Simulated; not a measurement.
# The cost of calculations on Si2F

Si2F has 3 atoms, and is taken here as neutral and with spin multiplicity 4, which need not be its ground state. A run at the CCSD(T)/def2-QZVPP level (197 basis functions) finished in 43 s, on 4 threads of an Arm Neoverse V1.

Neighbour distances: Si–Si 2.33 Å, Si–F 1.61 Å. Single points, computed with an electronic-structure code. Settings: unrestricted.

| Method | Basis | Energy (hartree) | Correlation energy (hartree) | Dipole (D) | Wall time | Hardware | Notes |
| --- | --- | --- | --- | --- | --- | --- | --- |
| LDA | cc-pVDZ (50 functions) | −675.80243 | – | – | 1.7 s | 1 thread, AMD EPYC |  |
| PBE | cc-pVDZ (50 functions) | −678.36847 | – | – | 2.6 s | 1 thread, AMD EPYC |  |
| r²SCAN | cc-pVDZ (50 functions) | −678.65776 | – | 0.95 | 3.9 s | 1 thread, AMD EPYC | also forces |
| HF | cc-pVDZ (50 functions) | −677.25100 | – | – | 2.3 s | 1 thread, AMD EPYC |  |
| B3LYP | cc-pVDZ (50 functions) | −678.78508 | – | – | 2.3 s | 1 thread, AMD EPYC |  |
| BHLYP | cc-pVDZ (50 functions) | −678.71302 | – | – | 2.6 s | 1 thread, AMD EPYC |  |
| ωB97M-V | cc-pVDZ (50 functions) | −678.69011 | – | 1.01 | 9.0 s | 1 thread, AMD EPYC | also forces |
| B2PLYP | cc-pVDZ (50 functions) | −678.42973 | – | – | 2.3 s | 1 thread, AMD EPYC | 11 frozen orbitals |
| MP2 | cc-pVDZ (50 functions) | −677.56879 | −0.31779 | – | 1.4 s | 1 thread, AMD EPYC | 11 frozen orbitals |
| RPA@PBE | cc-pVDZ (50 functions) | −677.75197 | −0.53163 | – | 4.1 s | 1 thread, AMD EPYC | 11 frozen orbitals |
| CCSD(T) | cc-pVDZ (50 functions) | −677.60831 | −0.35731 | – | 16 s | 1 thread, AMD EPYC | 11 frozen orbitals; also forces |
| CCSD(T) | def2-TZVPP (115 functions) | −677.77212 | −0.45602 | – | 21 s | 1 × NVIDIA H100 + 2 threads, AMD EPYC 7R13 (Zen 3) | 11 frozen orbitals |
| CCSD(T) | def2-QZVPP (197 functions) | −677.82872 | −0.49062 | – | 43 s | 4 threads, Arm Neoverse V1 | 11 frozen orbitals |
| CCSDT(Q) | cc-pVDZ (50 functions) | −677.61110 | −0.36009 | – | 74 s | 1 thread, AMD EPYC | 11 frozen orbitals |

No ratio to PBE/cc-pVDZ is drawn for the higher levels, because of different hardware or settings or searches for a lower state. CCSDT(Q)/cc-pVDZ lies 2.79 millihartree below CCSD(T)/cc-pVDZ. A busy host probably lengthened the run of CCSD(T)/def2-TZVPP.

Another geometry was used too. Neighbour distances: Si–Si 2.13 Å, Si–F 1.59 Å. Single points, computed with an electronic-structure code. Hardware for each run: 1 thread of an Arm Neoverse V2.

| Method | Basis | Energy (hartree) | Wall time | Notes |
| --- | --- | --- | --- | --- |
| PBE | cc-pVDZ (50 functions) | −678.31389 | 2.4 s | unrestricted |
| MRCISD+Q(5,5) | STO-3G (23 functions) | −669.10481 | 2.1 s | frozen core; restricted open-shell |

No ratio is drawn from the two times, since the runs differ in settings.

The CCSD(T)/def2-QZVPP run was launched with `dft run in.yaml --threads 4 --pin off --events-out ev --progress --plain --max-ram 9574MiB`.

Times are wall-clock times, each measured once on a host shared with other jobs, which makes it rough. Other jobs may have used the GPU too. The program was a development build of December 2026, and later builds may differ in speed. Unless noted, its times include a search for a lower state from other starts. Results belong to these settings; their convergence is not shown here.
